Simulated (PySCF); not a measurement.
# C9H10O2: results and run times by method

C9H10O2 (SMILES CCOC(=O)c1ccccc1) has 21 atoms, and is taken here as neutral and with spin multiplicity 1. An NMR calculation at the PBE0/pcSseg-1 level (237 basis functions) needed 26 s in PySCF, on 2 threads of an Intel Xeon 6975P-C (Granite Rapids). Every run below took under five minutes.

Neighbour distances: C–O 1.21 to 1.43 Å, C–C 1.39 to 1.51 Å, C–H 1.09 to 1.10 Å. NMR calculations, run with PySCF 2.14.0 (with in-house routines). Settings: density fitting. Hardware for each run: 2 threads of an Intel Xeon 6975P-C (Granite Rapids).
- CAM-B3LYP (pcSseg-2, 536 functions): 2.0 min; mean C shielding 58.4 ppm, mean H shielding 26.03 ppm, HOMO–LUMO gap 8.43 eV
- PBE0 (pcSseg-1, 237 functions; also field gradients and fields on a grid): 26 s; mean C shielding 66.8 ppm, mean H shielding 26.04 ppm, HOMO–LUMO gap 6.21 eV

No ratio is drawn from the two times, since the runs differ in settings.

Times are wall-clock times, each measured once on a host shared with other jobs, which makes it rough. The results hold for the settings shown, and need not be converged.
